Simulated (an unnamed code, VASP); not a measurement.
# HfHgBr6: results and run times by method

The system is a crystal of composition HfHgBr6. A relaxation of cell and atoms at the r²SCAN+rVV10 level (8 atoms, 4×4×4 k mesh) needed 85 s in the unnamed code, on 4 threads of an Arm Neoverse V1.

Starting cell: 8 atoms, space group R-3, edges of 7.364 Å, angles of 111.2°, 35.74 Å³ per atom. Relaxation of cell and atoms, computed with the unnamed code. Further output: fields on a grid. Settings: plane waves to 500 eV with PAW; a 4×4×4 k mesh; no spin polarisation. r²SCAN+rVV10 took 85 s on 4 threads of an Arm Neoverse V1. Result: relaxed volume 32.95 Å³/atom, gap 2.60 eV.

The cell is the same as at the start above. Single point with forces and stress, run with VASP 6.6.1. Settings: plane waves to 500 eV with PAW (Br, Hf_pv, Hg); a 4×4×4 k mesh; no spin polarisation. PBEsol result: gap 2.31 eV, pressure −0.1 GPa, largest force 0.046 eV/Å.

The r²SCAN+rVV10 run was launched with `dft run input.yaml --threads 4 --pin off --max-ram 4608MiB --backend cpu --events-out ev --progress --plain --runs-dir out`.

Each time is the wall time of a single run on a shared host, where other jobs can slow it. The unnamed code was a development build of December 2026, and later builds may differ in speed. Gaps are read on the k mesh, which can miss the band edges. Results belong to these settings; their convergence is not shown here.
